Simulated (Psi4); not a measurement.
# C2H6N: results and run times by method

C2H6N (SMILES [CH2]CN) has 9 atoms, and is taken here as neutral and with spin multiplicity 4, which need not be its ground state. A run at the HSE06/def2-SVPD level (108 basis functions) needed 2.6 min in Psi4, on 1 thread of an Intel Xeon Platinum 8259CL (Cascade Lake).

Neighbour distances: C–N 1.45 Å, C–C 1.47 Å, N–H 1.01 Å, C–H 1.07 to 1.11 Å. Single points, computed with Psi4 1.11. Settings: unrestricted.

| Method | Basis | Energy (hartree) | Dipole (D) | Wall time | Hardware | Notes |
| --- | --- | --- | --- | --- | --- | --- |
| PBE | def2-SVPD (108 functions) | −134.01260 | 2.20 | 59 s | 1 thread, AMD EPYC 7R43 (Zen 3) | also forces |
| M06-L | def2-SVPD (108 functions) | −134.14879 | 3.08 | 83 s | 1 thread, Intel Xeon 6975P-C (Granite Rapids) |  |
| r²SCAN | def2-SVPD (108 functions) | −134.10982 | 2.74 | 75 s | 1 thread, Intel Xeon 6975P-C (Granite Rapids) |  |
| HF | 3-21G (39 functions) | −132.60387 | 2.38 | 3.6 s | 1 thread, Intel Xeon Platinum 8259CL (Cascade Lake) | also forces |
| B3LYP | 6-31G* (57 functions) | −134.24068 | 1.83 | 39 s | 1 thread, Intel Xeon Platinum 8259CL (Cascade Lake) | Cartesian functions |
| HSE06 | def2-SVPD (108 functions) | −134.04044 | 2.49 | 2.6 min | 1 thread, Intel Xeon Platinum 8259CL (Cascade Lake) |  |
| ωB97X | def2-SVPD (108 functions) | −134.13224 | 3.17 | 49 s | 1 thread, Intel Xeon 6975P-C (Granite Rapids) |  |

On like hardware and at like settings, ωB97X/def2-SVPD took about 0.58 times as long as M06-L/def2-SVPD. A ratio under one can come from fewer iterations or a quieter host. No ratio to M06-L/def2-SVPD is drawn for B3LYP/6-31G* or HSE06/def2-SVPD, since the runs differ in hardware and settings.

The HSE06/def2-SVPD run was launched with `psi4 --qcschema input.json -n 1 --memory 1600MB`.

Each time is the wall time of a single run on a shared host, where other jobs can slow it. The results hold for the settings shown, and need not be converged.
